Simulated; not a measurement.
# C6H9NS: results and run times by method

C6H9NS (SMILES NC1=CC=C(S)CC1) has 17 atoms, and is taken here as neutral and with spin multiplicity 3, which need not be its ground state. A run at the PBE0/def2-SVPD level (239 basis functions) finished in 45 s, on 2 threads of an Intel Xeon at 2.5 GHz (Skylake/Cascade Lake). Every run below took under a minute.

Neighbour distances include: C–S 1.77 Å, C–N 1.37 Å, C–C 1.35 to 1.52 Å, S–H 1.36 Å. Single point, run with an electronic-structure code. Settings: def2-SVPD (239 functions); unrestricted. PBE0 took 45 s on 2 threads of an Intel Xeon at 2.5 GHz (Skylake/Cascade Lake). Result: energy −686.09898 hartree.

Another geometry was used too. Neighbour distances include: C–S 1.77 Å, C–N 1.38 Å, C–C 1.34 to 1.53 Å, S–H 1.33 Å. Single point, computed with an electronic-structure code. Settings: def2-SVP (161 functions); unrestricted; no search from other starts. r²SCAN-D4 took 17 s on 2 threads of an Intel Xeon at 2.5 GHz (Skylake/Cascade Lake). Result: energy −686.35822 hartree.

The PBE0/def2-SVPD run was launched with `dft run input.yaml --threads 2 --pin off --max-ram 5220MiB --events-out events.jsonl --progress --plain --runs-dir runs`.

Each time is the wall time of a single run on a host shared with other jobs, which makes it rough. The times of the program are those of a development build of December 2026. Unless noted, its times include a search for a lower state from other starts. Results belong to these settings; their convergence is not shown here.
